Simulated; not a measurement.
# The cost of calculations on C2H4BFN

C2H4BFN (SMILES C#CN[BH2-]F) has 9 atoms, and is taken here with a charge of −1 and with spin multiplicity 1. A run at the r²SCAN-D4/def2-SVPD level (135 basis functions) needed 4.5 s, on 2 threads of an AMD EPYC (Zen 3). Every run below took under ten seconds.

Neighbour distances include: B–F 1.45 Å, C–N 1.31 Å, C–C 1.21 Å, B–N 1.55 Å. Single points, run with an electronic-structure code. Each one ran with 2 threads of an AMD EPYC (Zen 3).

| Method | Basis | Energy (hartree) | Wall time | Notes |
| --- | --- | --- | --- | --- |
| r²SCAN-D4 | def2-SVPD (135 functions) | −257.78150 | 4.5 s | no search from other starts |
| HF | STO-3G (29 functions) | −253.13659 | 0.64 s |  |

No ratio is drawn from the two times, since the runs differ in settings.

The r²SCAN-D4/def2-SVPD run was launched with `dft run input.yaml --threads 2 --pin off --max-ram 4350MiB --events-out events.jsonl --progress --plain --runs-dir runs`.

Times are wall-clock times, each measured once on a shared host, where other jobs can slow it. The program was a development build of December 2026, and later builds may differ in speed. Unless noted, its times include a search for a lower state from other starts. Results belong to these settings; their convergence is not shown here.
